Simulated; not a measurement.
# Bi4Te at 7 levels of theory: results, times and hardware

Bi4Te has 5 atoms, and is taken here with a charge of −1 and with spin multiplicity 2. A run at the RPA@PBE/def2-TZVPD level (283 basis functions) finished in 39 s, on 4 threads of an Arm Neoverse V2, building on an earlier run. Every run below took under a minute.

Neighbour distances: Bi–Bi 2.92 to 3.12 Å, Bi–Te 2.83 to 3.13 Å. Single points, run with an electronic-structure code. Settings: def2-TZVPD (283 functions); unrestricted; no search from other starts; core potential; started from an earlier run. Each one ran with 4 threads of an Arm Neoverse V2.

| Method | Energy (hartree) | Correlation energy (hartree) | Wall time | Notes |
| --- | --- | --- | --- | --- |
| PBE-D4 | −1126.98692 | – | 13 s | also forces |
| r²SCAN-D4 | −1127.36279 | – | 29 s |  |
| B3LYP-D4 | −1127.25304 | – | 25 s |  |
| PBE0-D4 | −1126.88562 | – | 27 s |  |
| r²SCANh-D4 | −1127.25771 | – | 41 s |  |
| MP2 | −1123.67346 | −2.20349 | 42 s | 20 frozen orbitals |
| RPA@PBE | −1124.08650 | −2.70575 | 39 s | 20 frozen orbitals |

No ratio to PBE-D4 is drawn for the higher levels, since the runs differ in settings. ⟨S²⟩ of the unrestricted determinant reaches 1.10, against 0.75 for a pure spin state.

The RPA@PBE run was launched with `dft run in.yaml --threads 4 --pin off --events-out ev --progress --plain --max-ram 4787MiB`.

Times are wall-clock times, each measured once on a shared host, where other jobs can slow it. The times of the program are those of a development build of December 2026. The results hold for the settings shown, and need not be converged.
